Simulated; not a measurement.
LiBSi2H3Br: results and run times by method

LiBSi2H3Br has 8 atoms, and is taken here as neutral and with spin multiplicity 1. A run at the r²SCAN-D4/def2-SVP level (106 basis functions) needed 2.8 s, on 2 threads of an Arm Neoverse V2. Every run below took under ten seconds.

Neighbour distances include: B–Br 2.09 Å, Li–Br 2.50 Å, B–Si 1.88 to 1.89 Å, Li–Si 2.55 Å. No bond of normal length joins LiBSi2HBr, H and H, which come within 0.80 Å. Single points, computed with an electronic-structure code. Hardware for each run: 2 threads of an Arm Neoverse V2.

Method     Basis                     Energy (hartree)  Wall time  Notes
r²SCAN-D4  def2-SVP (106 functions)  −3186.50824       2.8 s      no search from other starts
HF         STO-3G (49 functions)     −3149.11703       0.52 s

No ratio is drawn from the two times, since the runs differ in settings.

The r²SCAN-D4/def2-SVP run was launched with:
    dft run input.yaml --threads 2 --pin off --max-ram 4350MiB --events-out events.jsonl --progress --plain --runs-dir runs

Each time is the wall time of a single run on a host shared with other jobs, which makes it rough. The program was a development build of December 2026, and later builds may differ in speed. Unless noted, its times include a search for a lower state from other starts. The results hold for the settings shown, and need not be converged.
